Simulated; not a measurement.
# Si2NH2Cl2: results and run times by method

Si2NH2Cl2 (SMILES Cl[Si]N[SiH]Cl) has 7 atoms, and is taken here as neutral and with spin multiplicity 2. A run at the CCSD(T)/def2-SVP level (96 basis functions) needed 18 s, on 2 threads of an Arm Neoverse V2. Every run below took under a minute.

Neighbour distances: Si–Cl 2.09 to 2.13 Å, Si–N 1.75 Å, Si–H 1.50 Å, N–H 1.02 Å. Single points, run with an electronic-structure code. Settings: unrestricted. Each run used 2 threads of an Arm Neoverse V2.

| Method | Basis | Energy (hartree) | Correlation energy (hartree) | Dipole (D) | Wall time | Notes |
| --- | --- | --- | --- | --- | --- | --- |
| PBE0 | def2-TZVPD (233 functions) | −1554.88959 | – | 1.16 | 24 s | also forces |
| MP2 | def2-TZVPP (227 functions) | −1553.42733 | −0.77771 | – | 18 s | 21 frozen orbitals |
| CCSD(T) | def2-SVP (96 functions) | −1552.70748 | −0.65172 | – | 18 s | 21 frozen orbitals |

No ratio to PBE0/def2-TZVPD is drawn for MP2/def2-TZVPP or CCSD(T)/def2-SVP, since the runs differ in settings.

Another geometry was used too. Neighbour distances: Si–Cl 2.03 to 2.09 Å, Si–N 1.73 Å, Si–H 1.45 Å, N–H 1.02 Å. Single point, run with an electronic-structure code. Settings: def2-SVP (96 functions); unrestricted; no search from other starts. r²SCAN-D4 took 4.2 s on 2 threads of an Arm Neoverse V2. Result: energy −1554.76854 hartree.

The CCSD(T)/def2-SVP run was launched with `dft run input.yaml --threads 2 --pin off --max-ram 4350MiB --events-out events.jsonl --progress --plain --runs-dir runs`.

Each time is the wall time of a single run on a host shared with other jobs, which makes it rough. The times of the program are those of a development build of December 2026. Unless noted, its times include a search for a lower state from other starts. Results belong to these settings; their convergence is not shown here.
